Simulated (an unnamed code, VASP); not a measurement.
# Timings for Mg3Zn: PBEsol and r²SCAN

The system is a crystal of composition Mg3Zn. A relaxation of cell and atoms at the r²SCAN+rVV10 level (8 atoms, 6×6×6 k mesh) needed 26 s in the unnamed code, on 4 threads of an Arm Neoverse V2.

Starting cell: 8 atoms, space group P6_3/mmc, edges of 6.139, 6.139 and 4.791 Å, angles of 90°, 90° and 120°, 19.55 Å³ per atom. Relaxation of cell and atoms, run with the unnamed code. Settings: plane waves to 500 eV with PAW; a 6×6×6 k mesh; no spin polarisation. r²SCAN+rVV10 took 26 s on 4 threads of an Arm Neoverse V2. Result: relaxed volume 19.46 Å³/atom, no gap.

The cell is the same as at the start above. Single point with forces and stress, run with VASP 6.6.1. Settings: plane waves to 600 eV with PAW (Mg, Zn); a 6×6×4 k mesh; no spin polarisation; PBEsol. Result: no gap, pressure 0.0 GPa.

The r²SCAN+rVV10 run was launched with `dft run input.yaml --threads 4 --pin off --max-ram 4608MiB --backend cpu --events-out ev --progress --plain --runs-dir out`.

Each time is the wall time of a single run on a host shared with other jobs, which makes it rough. The unnamed code was a development build of December 2026, and later builds may differ in speed. Results belong to these settings; their convergence is not shown here.
